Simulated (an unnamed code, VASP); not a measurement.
# SrMg2Bi2 at 2 levels of theory: results, times and hardware

The system is a crystal of composition SrMg2Bi2. A relaxation of cell and atoms at the r²SCAN+rVV10 level (10 atoms, 4×4×4 k mesh) needed 4.9 min in the unnamed code, on 2 threads of an AMD EPYC 7R13 (Zen 3).

Starting cell: 10 atoms, space group C2/m, edges of 7.088, 7.088 and 7.749 Å, angles of 99.6°, 99.6° and 114.1°, 33.82 Å³ per atom. Relaxation of cell and atoms, computed with the unnamed code. Settings: plane waves to 500 eV with PAW; a 4×4×4 k mesh; no spin polarisation. r²SCAN+rVV10 took 4.9 min on 2 threads of an AMD EPYC 7R13 (Zen 3). Result: relaxed volume 34.73 Å³/atom, no gap.

The cell is the same as at the start above. Single point with forces and stress, computed with VASP 6.6.1. Settings: plane waves to 600 eV with PAW (Bi_d, Mg, Sr_sv); a 4×4×4 k mesh; no spin polarisation; PBEsol, with 1 MPI rank on an Intel Xeon. Result: no gap, pressure 0.0 GPa, largest force 0.010 eV/Å.

The r²SCAN+rVV10 run was launched with `dft run input.yaml --threads 2 --pin off --max-ram 29491MiB --backend cpu --events-out ev --progress --plain --runs-dir out`.

Each time is the wall time of a single run on a host shared with other jobs, which makes it rough. The unnamed code was a development build of December 2026, and later builds may differ in speed. The results hold for the settings shown, and need not be converged.
